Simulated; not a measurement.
The cost of calculations on B3As2P

The system is a crystal of composition B3As2P. A run at the HSE06 level (6 atoms, 6×6×2 k mesh) needed 57 s, on 4 threads of an Arm Neoverse V1. Every run below took under a minute.

Cell: 6 atoms, space group P3m1, edges of 3.325, 3.325 and 8.146 Å, angles of 90°, 90° and 120°, 13.00 Å³ per atom. Single points with forces, stress, bands on a path and fields on a grid, computed with an electronic-structure code. Settings: no spin polarisation. Each run used 4 threads of an Arm Neoverse V1.

Method  Basis        k mesh   Gap (eV)  Pressure (GPa)  Largest force (eV/Å)  Wall time
PBE     PAW, 420 eV  12×12×4  1.14      1.9             0.066                 7.1 s
r²SCAN  PAW, 500 eV  12×12×4  1.32      0.0             0.003                 11 s
HSE06   PAW, 420 eV  6×6×2    1.95      −1.2            0.020                 57 s
PBE0    PAW, 420 eV  6×6×2    2.64      −1.3            0.022                 57 s

No ratio to PBE is drawn for r²SCAN, HSE06 or PBE0, since the runs differ in settings.

Starting cell: 6 atoms, space group P3m1, edges of 3.340, 3.340 and 8.183 Å, angles of 90°, 90° and 120°, 13.17 Å³ per atom. Relaxation of cell and atoms, run with an electronic-structure code. Settings: plane waves to 500 eV with PAW; a 12×12×4 k mesh; no spin polarisation. r²SCAN took 32 s on 4 threads of an Arm Neoverse V1. Result: relaxed volume 13.00 Å³/atom, gap 1.32 eV.

The HSE06 run was launched with:
    dft run input.yaml --threads 4 --pin off --max-ram 6451MiB --backend cpu --events-out ev --progress --plain --runs-dir out

Each time is the wall time of a single run on a host shared with other jobs, which makes it rough. The times of the program are those of a development build of December 2026. Gaps are read on the k mesh, which can miss the band edges. Results belong to these settings; their convergence is not shown here.
